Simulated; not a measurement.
Timings for YH3O3: PBE, CCSD(T) and more

YH3O3 has 7 atoms, and is taken here as neutral and with spin multiplicity 1. A run at the CCSD(T)/def2-TZVPP level (191 basis functions) needed 60 s, on 4 threads of an Intel Xeon Platinum 8375C (Ice Lake), building on an earlier run.

Neighbour distances: Y–O 2.00 to 2.29 Å, O–O 1.46 Å, Y–H 2.01 Å, O–H 0.96 to 0.97 Å. Single points, computed with an electronic-structure code. Settings: no search from other starts. Each one ran with 4 threads of an Intel Xeon Platinum 8375C (Ice Lake).

Method     Basis                       Energy (hartree)  Correlation energy (hartree)  HOMO–LUMO gap (eV)  Wall time  Notes
PBE-D4     def2-TZVP (151 functions)   −265.69419        –                             3.24                1.4 s      core potential; started from an earlier run
revPBE-D4  def2-TZVP (151 functions)   −265.89124        –                             3.33                1.3 s      core potential; started from an earlier run
r²SCAN-D4  def2-TZVP (151 functions)   −265.82673        –                             3.94                2.1 s      core potential; started from an earlier run
HF         STO-3G (45 functions)       −3520.84730       –                             12.08               0.45 s
B3LYP-D4   def2-TZVP (151 functions)   −265.94367        –                             4.79                1.7 s      core potential; started from an earlier run
HSE06-D4   def2-TZVP (151 functions)   −265.65521        –                             4.55                2.0 s      core potential; started from an earlier run
PBE0-D4    def2-TZVP (151 functions)   −265.66689        –                             5.32                2.2 s      core potential; started from an earlier run
PBE-QIDH   def2-TZVP (151 functions)   −265.56735        –                             –                   3.0 s      3 frozen orbitals; core potential; started from an earlier run
MP2        def2-TZVP (151 functions)   −265.30053        −0.96229                      –                   1.8 s      3 frozen orbitals; core potential; started from an earlier run
RPA@PBE    def2-TZVP (151 functions)   −265.73979        −1.46461                      –                   3.1 s      3 frozen orbitals; core potential; started from an earlier run
CCSD(T)    def2-TZVPP (191 functions)  −265.38336        −1.03900                      –                   60 s       3 frozen orbitals; core potential; started from an earlier run

No ratio to PBE-D4/def2-TZVP is drawn for the higher levels, because of different settings or a start from an earlier run.

The CCSD(T)/def2-TZVPP run was launched with:
    dft run in.yaml --threads 4 --pin off --events-out ev --progress --plain --max-ram 3916MiB

Times are wall-clock times, each measured once on a shared host, where other jobs can slow it. The times of the program are those of a development build of December 2026. Results belong to these settings; their convergence is not shown here.
